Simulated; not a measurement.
# Timings for GaNH3O: r²SCAN, CCSD(T) and more

GaNH3O (SMILES [NH3+][O][Ga]) has 6 atoms, and is taken here with a charge of +1 and with spin multiplicity 1. A run at the CCSD(T)/def2-TZVPP level (152 basis functions) finished in 39 s, on 1 thread of an Intel Xeon Platinum 8259CL (Cascade Lake). Every run below took under a minute.

Neighbour distances: Ga–O 1.95 Å, N–O 1.37 Å, N–H 1.04 Å. Single points, run with an electronic-structure code. Each run used 1 thread of an Intel Xeon Platinum 8259CL (Cascade Lake).
- PBE0 (def2-TZVPD, 158 functions; also forces): 6.0 s; energy −2056.01995 hartree, HOMO–LUMO gap 7.42 eV
- CCSD(T) (def2-TZVPP, 152 functions; 11 frozen orbitals): 39 s; energy −2054.78888 hartree, correlation energy −0.67798 hartree

No cost ratio is given, since the runs differ in settings.

Another geometry was used too. Neighbour distances: Ga–O 1.90 Å, N–O 1.42 Å, N–H 1.03 Å. Single point, run with an electronic-structure code. Settings: def2-SVP (75 functions); no search from other starts. r²SCAN-D4 took 1.8 s on 1 thread of an Intel Xeon Platinum 8259CL (Cascade Lake). Result: energy −2055.92874 hartree, HOMO–LUMO gap 6.12 eV.

The CCSD(T)/def2-TZVPP run was launched with `dft run input.yaml --threads 1 --pin off --max-ram 2610MiB --events-out events.jsonl --progress --plain --runs-dir runs`.

Each time is the wall time of a single run on a shared host, where other jobs can slow it. The program was a development build of December 2026, and later builds may differ in speed. Unless noted, its times include a search for a lower state from other starts. Results belong to these settings; their convergence is not shown here.
